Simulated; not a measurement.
Timings for C6H5F3: r²SCAN, CCSD(T) and more

C6H5F3 (SMILES FC(F)(F)C1C=CC=C1) has 14 atoms, and is taken here as neutral and with spin multiplicity 1. A run at the CCSD(T)/def2-SVP level (151 basis functions) needed 2.7 min, on 2 threads of an Intel Xeon at 2.5 GHz (Skylake/Cascade Lake). Every run below took under five minutes.

Neighbour distances: C–F 1.35 to 1.36 Å, C–C 1.36 to 1.53 Å, C–H 1.10 to 1.12 Å. Single points, run with an electronic-structure code. Hardware for each run: 2 threads of an Intel Xeon at 2.5 GHz (Skylake/Cascade Lake).

Method   Basis                       Energy (hartree)  Correlation energy (hartree)  Wall time  Notes
MP2      def2-TZVPP (349 functions)  −530.31901        −1.69354                      53 s       9 frozen orbitals
CCSD(T)  def2-SVP (151 functions)    −529.42639        −1.42676                      2.7 min    9 frozen orbitals

No ratio is drawn from the two times, since the runs differ in settings.

Another geometry was used too. Neighbour distances: C–F 1.34 Å, C–C 1.34 to 1.52 Å, C–H 1.07 to 1.10 Å. Single point, computed with an electronic-structure code. Settings: def2-SVP (151 functions); no search from other starts. r²SCAN-D4 took 6.6 s on 2 threads of an Intel Xeon at 2.5 GHz (Skylake/Cascade Lake). Result: energy −530.49397 hartree, HOMO–LUMO gap 4.08 eV.

The CCSD(T)/def2-SVP run was launched with:
    dft run input.yaml --threads 2 --pin off --max-ram 5220MiB --events-out events.jsonl --progress --plain --runs-dir runs

Times are wall-clock times, each measured once on a shared host, where other jobs can slow it. The times of the program are those of a development build of December 2026. Unless noted, its times include a search for a lower state from other starts. Results belong to these settings; their convergence is not shown here.
